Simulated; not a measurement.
# C8H4S at 3 levels of theory: results, times and hardware

C8H4S (SMILES C#Cc1csc(C#C)c1) has 13 atoms, and is taken here as neutral and with spin multiplicity 1. A run at the CCSD(T)/def2-SVP level (150 basis functions) needed 2.5 min, on 2 threads of an AMD EPYC (Zen 3).

Neighbour distances: C–S 1.71 to 1.75 Å, C–C 1.22 to 1.43 Å, C–H 1.07 to 1.09 Å. Single points, run with an electronic-structure code. Each one ran with 2 threads of an AMD EPYC (Zen 3).
- MP2 (def2-TZVPP, 346 functions; 13 frozen orbitals): 64 s; energy −704.17270 hartree, correlation energy −1.39773 hartree
- CCSD(T) (def2-SVP, 150 functions; 13 frozen orbitals): 2.5 min; energy −703.54022 hartree, correlation energy −1.24402 hartree

No ratio is drawn from the two times, since the runs differ in settings.

Another geometry was used too. Neighbour distances: C–S 1.71 to 1.75 Å, C–C 1.20 to 1.42 Å, C–H 1.05 to 1.08 Å. Single point, run with an electronic-structure code. Settings: def2-SVP (150 functions); no search from other starts. r²SCAN-D4 took 6.0 s on 2 threads of an AMD EPYC (Zen 3). Result: energy −704.74215 hartree, HOMO–LUMO gap 3.73 eV.

The CCSD(T)/def2-SVP run was launched with `dft run input.yaml --threads 2 --pin off --max-ram 5220MiB --events-out events.jsonl --progress --plain --runs-dir runs`.

Each time is the wall time of a single run on a host shared with other jobs, which makes it rough. The times of the program are those of a development build of December 2026. Unless noted, its times include a search for a lower state from other starts. The results hold for the settings shown, and need not be converged.
